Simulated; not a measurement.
# How long does PBE0 take for B6N7H20?

B6N7H20 has 33 atoms, and is taken here as neutral and with spin multiplicity 2. A run at the PBE0-D4/def2-TZVP level (523 basis functions) took 6.0 s, on one NVIDIA H100 GPU and 2 threads of an AMD EPYC 7R13 (Zen 3).

Neighbour distances: B–N 1.54 to 1.63 Å, N–H 1.02 to 1.03 Å, B–H 1.21 to 1.22 Å. Single points, computed with an electronic-structure code. Settings: def2-TZVP (523 functions); unrestricted; no search from other starts; density fitting. Each run used one NVIDIA H100 GPU and 2 threads of an AMD EPYC 7R13 (Zen 3).

| Method | Energy (hartree) | Wall time | Notes |
| --- | --- | --- | --- |
| PBE-D4 | −544.24205 | 4.4 s | started from an earlier run |
| HF | −541.37528 | 3.3 s | started from an earlier run |
| PBE0-D4 | −544.31611 | 6.0 s |  |

No ratio to PBE-D4 is drawn for PBE0-D4, since the runs differ in settings.

The PBE0-D4 run was launched with `dft run in.yaml --threads 2 --pin off --events-out ev --progress --plain --max-ram 22528MiB --backend cuda --devices 0, --max-vram 18GiB`.

Times are wall-clock times, each measured once on a shared host, where other jobs can slow it. Other jobs may have used the GPU too. The times of the program are those of a development build of December 2026. Results belong to these settings; their convergence is not shown here.
